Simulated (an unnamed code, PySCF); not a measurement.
C3H10BGeN at 3 levels of theory: results, times and hardware

C3H10BGeN (SMILES B[N](C)[GeH2][CH]=C) has 16 atoms, and is taken here as neutral and with spin multiplicity 1.

Neighbour distances include: Ge–N 1.86 Å, Ge–C 1.96 Å, C–N 1.45 Å, C–C 1.32 Å. Single points, run with the unnamed code. Each run used 4 threads of an Arm Neoverse V1.

Method     Basis                     Energy (hartree)  Wall time  Notes
r²SCAN-D4  def2-SVP (152 functions)  −2276.39613       2.3 s      no search from other starts
HF         STO-3G (53 functions)     −2247.94434       0.26 s

No ratio is drawn from the two times, since the runs differ in settings.

Another geometry was used too. Neighbour distances include: Ge–N 1.86 Å, Ge–C 1.95 Å, C–N 1.45 Å, B–N 1.39 Å. NMR calculation with field gradients and fields on a grid, computed with PySCF 2.14.0 (with in-house routines). Settings: pcSseg-1 (176 functions); density fitting; PBE0. Result: mean C shielding 76.8 ppm, mean H shielding 26.82 ppm, HOMO–LUMO gap 7.19 eV.

The r²SCAN-D4/def2-SVP run was launched with:
    dft run input.yaml --threads 4 --pin off --max-ram 7830MiB --events-out events.jsonl --progress --plain --runs-dir runs

Times are wall-clock times, each measured once on a shared host, where other jobs can slow it. The unnamed code was a development build of December 2026, and later builds may differ in speed. Unless noted, its times include a search for a lower state from other starts. The results hold for the settings shown, and need not be converged.
